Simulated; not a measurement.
# The cost of calculations on CH5BClFSSi

CH5BClFSSi has 11 atoms, and is taken here as neutral and with spin multiplicity 1. A run at the CCSD(T)/def2-TZVPP level (289 basis functions) needed 6.4 min, on 4 threads of an Arm Neoverse V1. Every run below took under ten minutes.

Neighbour distances include: Si–Cl 2.03 Å, Si–S 2.14 Å, Si–F 1.59 Å, C–S 1.86 Å. Single points, computed with an electronic-structure code. Hardware for each run: 4 threads of an Arm Neoverse V1.

| Method | Basis | Energy (hartree) | Correlation energy (hartree) | HOMO–LUMO gap (eV) | Dipole (D) | Wall time | Notes |
| --- | --- | --- | --- | --- | --- | --- | --- |
| BLYP-D4 | def2-TZVPP (289 functions) | −1313.89342 | – | 5.35 | – | 3.7 s |  |
| revPBE-D4 | def2-TZVPP (289 functions) | −1313.68562 | – | 5.41 | – | 3.4 s |  |
| B97M-V | def2-TZVPP (289 functions) | −1313.61387 | – | 5.98 | – | 16 s |  |
| r²SCAN-D4 | def2-TZVPP (289 functions) | −1313.76923 | – | 5.89 | 0.87 | 8.5 s | also forces |
| HSE06-D4 | def2-TZVPP (289 functions) | −1313.31703 | – | 6.72 | – | 6.5 s |  |
| PBE0-D4 | def2-TZVPP (289 functions) | −1313.34766 | – | 7.49 | – | 6.0 s |  |
| r²SCANh-D4 | def2-TZVPP (289 functions) | −1313.75763 | – | 6.67 | – | 10 s |  |
| PBE-QIDH | def2-TZVPP (289 functions) | −1313.06650 | – | – | – | 10 s | 18 frozen orbitals |
| MP2 | def2-QZVPP (531 functions) | −1312.24404 | −1.10615 | – | – | 35 s | 18 frozen orbitals |
| RPA@PBE | def2-TZVPP (289 functions) | −1312.69799 | −1.67760 | – | – | 9.0 s | 18 frozen orbitals |
| CCSD(T) | def2-TZVPP (289 functions) | −1312.21589 | −1.11901 | – | – | 6.4 min | 18 frozen orbitals |

At the same numerical settings on the same kind of machine, PBE-QIDH/def2-TZVPP took about 2.7 times as long as BLYP-D4/def2-TZVPP, RPA@PBE/def2-TZVPP about 2.5 times and CCSD(T)/def2-TZVPP about 100 times. No ratio to BLYP-D4/def2-TZVPP is drawn for r²SCAN-D4/def2-TZVPP or MP2/def2-QZVPP, since the runs differ in settings.

The CCSD(T)/def2-TZVPP run was launched with `dft run in.yaml --threads 4 --pin off --events-out ev --progress --plain --max-ram 10444MiB`.

Each time is the wall time of a single run on a shared host, where other jobs can slow it. The program was a development build of December 2026, and later builds may differ in speed. Unless noted, its times include a search for a lower state from other starts. Results belong to these settings; their convergence is not shown here.
